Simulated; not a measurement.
# Timings for C2H5ClOSi: PBEsol and B3LYP

C2H5ClOSi (SMILES [SiH3]C1(Cl)CO1) has 10 atoms, and is taken here as neutral and with spin multiplicity 3, which need not be its ground state. A run at the B3LYP-D4/def2-TZVPD level (248 basis functions) finished in 29 s, on 4 threads of an Arm Neoverse V1. Every run below took under a minute.

Neighbour distances include: C–Cl 1.78 Å, Si–C 1.89 Å, C–O 1.40 to 1.42 Å, C–C 1.46 Å. Single points, computed with an electronic-structure code. Each one ran with 4 threads of an Arm Neoverse V1.

| Method | Basis | Energy (hartree) | Wall time | Notes |
| --- | --- | --- | --- | --- |
| PBEsol | def2-SVPD (154 functions) | −901.20593 | 21 s | restricted open-shell |
| B3LYP-D4 | def2-TZVPD (248 functions) | −903.99698 | 29 s | unrestricted |

No cost ratio is given, since the runs differ in settings.

The B3LYP-D4/def2-TZVPD run was launched with `dft run in.yaml --threads 4 --pin off --events-out ev --progress --plain --max-ram 10444MiB`.

Each time is the wall time of a single run on a host shared with other jobs, which makes it rough. The program was a development build of December 2026, and later builds may differ in speed. Unless noted, its times include a search for a lower state from other starts. The results hold for the settings shown, and need not be converged.
